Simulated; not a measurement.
# The cost of calculations on C16H11NS

C16H11NS (SMILES Cc1ccc2c(c1)sc1c3ccccc3ncc21) has 29 atoms, and is taken here as neutral and with spin multiplicity 1. A run at the PBE0-D4/def2-TZVP level (630 basis functions) finished in 26 s, on 8 threads of an Intel Xeon Platinum 8259CL (Cascade Lake). Every run below took under a minute.

Neighbour distances: C–S 1.74 to 1.75 Å, C–N 1.30 to 1.35 Å, C–C 1.37 to 1.50 Å, C–H 1.08 to 1.09 Å. Single points, computed with an electronic-structure code. Hardware for each run: 8 threads of an Intel Xeon 6975P-C (Granite Rapids).
- r²SCAN-D4 (def2-SVP, 311 functions; no search from other starts): 2.7 s; energy −1068.30648 hartree, HOMO–LUMO gap 3.44 eV
- HF (STO-3G, 105 functions): 0.62 s; energy −1051.83628 hartree

No cost ratio is given, since the runs differ in settings.

Another geometry was used too. Neighbour distances: C–S 1.75 to 1.76 Å, C–N 1.31 to 1.37 Å, C–C 1.38 to 1.50 Å, C–H 1.09 to 1.10 Å. Single point, computed with an electronic-structure code. Settings: def2-TZVP (630 functions). PBE0-D4 took 26 s on 8 threads of an Intel Xeon Platinum 8259CL (Cascade Lake). Result: energy −1068.66544 hartree.

The PBE0-D4/def2-TZVP run was launched with `dft run input.yaml --threads 8 --pin off --max-ram 20880MiB --events-out events.jsonl --progress --plain --runs-dir runs`.

Times are wall-clock times, each measured once on a host shared with other jobs, which makes it rough. The times of the program are those of a development build of December 2026. Unless noted, its times include a search for a lower state from other starts. The results hold for the settings shown, and need not be converged.
